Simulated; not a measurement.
# How long does r²SCAN take for GaBSiH6?

GaBSiH6 has 9 atoms, and is taken here as neutral and with spin multiplicity 1. A run at the r²SCAN-D4/def2-SVP level (94 basis functions) needed 1.7 s, on 2 threads of an Intel Xeon Platinum 8259CL (Cascade Lake). Every run below took under ten seconds.

Neighbour distances: B–Si 1.98 Å, Si–H 1.48 to 1.57 Å, B–H 1.19 to 1.26 Å. No bond of normal length joins BSiH6 and Ga, which come within 2.34 Å. Single points, run with an electronic-structure code. Each run used 2 threads of an Intel Xeon Platinum 8259CL (Cascade Lake).
- r²SCAN-D4 (def2-SVP, 94 functions; no search from other starts): 1.7 s; energy −2242.35220 hartree, HOMO–LUMO gap 3.80 eV
- HF (STO-3G, 38 functions): 0.97 s; energy −2214.20223 hartree

No cost ratio is given, since the runs differ in settings.

The r²SCAN-D4/def2-SVP run was launched with `dft run input.yaml --threads 2 --pin off --max-ram 4350MiB --events-out events.jsonl --progress --plain --runs-dir runs`.

Each time is the wall time of a single run on a shared host, where other jobs can slow it. The program was a development build of December 2026, and later builds may differ in speed. Unless noted, its times include a search for a lower state from other starts. Results belong to these settings; their convergence is not shown here.
